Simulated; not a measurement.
The cost of calculations on C6H9ClO

C6H9ClO (SMILES OC1=C(CCl)CCC1) has 17 atoms, and is taken here as neutral and with spin multiplicity 1. A run at the CCSD(T)/def2-SVP level (161 basis functions) needed 1.9 min, on 2 threads of an Arm Neoverse V2. Every run below took under five minutes.

Neighbour distances include: C–Cl 1.86 Å, C–O 1.35 Å, C–C 1.37 to 1.55 Å, O–H 0.99 Å. Single points, run with an electronic-structure code. Each run used 2 threads of an Arm Neoverse V2.

Method   Basis                       Energy (hartree)  Correlation energy (hartree)  Wall time  Notes
MP2      def2-TZVPP (385 functions)  −768.34508        −1.42771                      28 s       12 frozen orbitals
CCSD(T)  def2-SVP (161 functions)    −767.67130        −1.25466                      1.9 min    12 frozen orbitals

No ratio is drawn from the two times, since the runs differ in settings.

Another geometry was used too. Neighbour distances include: C–Cl 1.81 Å, C–O 1.35 Å, C–C 1.34 to 1.54 Å, O–H 0.97 Å. Single point, computed with an electronic-structure code. Settings: def2-SVP (161 functions); no search from other starts. r²SCAN-D4 took 5.1 s on 2 threads of an Arm Neoverse V2. Result: energy −768.89163 hartree, HOMO–LUMO gap 4.71 eV.

The CCSD(T)/def2-SVP run was launched with:
    dft run input.yaml --threads 2 --pin off --max-ram 5220MiB --events-out events.jsonl --progress --plain --runs-dir runs

Each time is the wall time of a single run on a shared host, where other jobs can slow it. The times of the program are those of a development build of December 2026. Unless noted, its times include a search for a lower state from other starts. The results hold for the settings shown, and need not be converged.
